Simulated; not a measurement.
# Mo6AlSi at 2 levels of theory: results, times and hardware

The system is a crystal of composition Mo6AlSi. A relaxation of cell and atoms at the r²SCAN level (8 atoms, 8×8×8 k mesh) finished in 2.4 min, on 1 thread of an Arm Neoverse V1. Every run below took under five minutes.

Starting cell: 8 atoms, space group Pm-3, edges of 4.922 Å, angles of 90°, 14.90 Å³ per atom. Relaxations of cell and atoms, run with an electronic-structure code. Settings: an 8×8×8 k mesh; no spin polarisation. Each run used 1 thread of an Arm Neoverse V1.
- PBE (plane waves to 420 eV with PAW; also fields on a grid): 85 s; relaxed volume 15.03 Å³/atom, no gap
- r²SCAN (plane waves to 500 eV with PAW): 2.4 min; relaxed volume 14.84 Å³/atom, no gap

No cost ratio is given, since the runs differ in settings.

The r²SCAN run was launched with `dft run input.yaml --threads 1 --pin off --max-ram 2560MiB --backend cpu --events-out ev --progress --plain --runs-dir out`.

Times are wall-clock times, each measured once on a host shared with other jobs, which makes it rough. The times of the program are those of a development build of December 2026. Results belong to these settings; their convergence is not shown here.
